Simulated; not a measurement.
# In8P7Cl3: results and run times by method

In8P7Cl3 has 18 atoms, and is taken here with a charge of −1 and with spin multiplicity 2. A run at the B3LYP-D4/def2-TZVP level (770 basis functions) took 30 s, on one NVIDIA H100 GPU and 2 threads of an AMD EPYC 7R13 (Zen 3), building on an earlier run.

Neighbour distances: In–In 3.06 to 3.51 Å, In–Cl 2.50 to 2.91 Å, In–P 2.38 to 2.64 Å. Single points, run with an electronic-structure code. Settings: def2-TZVP (770 functions); unrestricted; no search from other starts; density fitting; core potential. Each one ran with one NVIDIA H100 GPU and 2 threads of an AMD EPYC 7R13 (Zen 3).

| Method | Energy (hartree) | Wall time | Notes |
| --- | --- | --- | --- |
| PBE-D4 | −5290.42664 | 24 s | started from an earlier run |
| B3LYP-D4 | −5292.70014 | 30 s | started from an earlier run |
| PBE0-D4 | −5290.68684 | 32 s |  |

No ratio to PBE-D4 is drawn for B3LYP-D4 or PBE0-D4, because of different settings or a start from an earlier run. A busy host probably lengthened the runs of PBE-D4, B3LYP-D4 and PBE0-D4.

Another geometry was used too. Neighbour distances: In–In 3.42 to 3.53 Å, In–Cl 2.80 to 2.97 Å, In–P 2.67 to 2.95 Å. The geometry need not be a minimum. Single point with forces, computed with an electronic-structure code. Settings: def2-mTZVPP (558 functions); unrestricted; density fitting; core potential. B97M-V took 66 s on one NVIDIA H100 GPU and 2 threads of an AMD EPYC 7R13 (Zen 3). Result: energy −5290.79606 hartree.

The B3LYP-D4/def2-TZVP run was launched with `dft run in.yaml --threads 2 --pin off --events-out ev --progress --plain --max-ram 32768MiB --backend cuda --devices 0, --max-vram 18GiB`.

Times are wall-clock times, each measured once on a shared host, where other jobs can slow it. Other jobs may have used the GPU too. The program was a development build of December 2026, and later builds may differ in speed. Unless noted, its times include a search for a lower state from other starts. The results hold for the settings shown, and need not be converged.
